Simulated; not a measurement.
# Bi2S3: results and run times by method

The system is a crystal of composition Bi2S3. A run at the r²SCAN level (10 atoms, 6×6×10 k mesh) took 2.9 min, on 1 thread of an Arm Neoverse V1. Every run below took under ten minutes.

Cell: 10 atoms, space group P-42_1m, edges of 7.920, 7.920 and 3.988 Å, angles of 90°, 25.02 Å³ per atom. Single points with forces and stress, computed with an electronic-structure code. Settings: a 6×6×10 k mesh; no spin polarisation. Each one ran with 1 thread of an Arm Neoverse V1.

| Method | Basis | Gap (eV) | Pressure (GPa) | Largest force (eV/Å) | Wall time | Notes |
| --- | --- | --- | --- | --- | --- | --- |
| PBE | PAW, 420 eV | 0.20 | 0.0 | 0.001 | 7.3 min | also DOS, populations and fields on a grid |
| r²SCAN | PAW, 500 eV | 0.35 | −1.3 | 0.233 | 2.9 min |  |

No cost ratio is given, since the runs differ in settings.

The r²SCAN run was launched with `dft run input.yaml --threads 1 --pin off --max-ram 2560MiB --backend cpu --events-out ev --progress --plain --runs-dir out`.

Times are wall-clock times, each measured once on a host shared with other jobs, which makes it rough. The times of the program are those of a development build of December 2026. Gaps are read on the k mesh, which can miss the band edges. The results hold for the settings shown, and need not be converged.
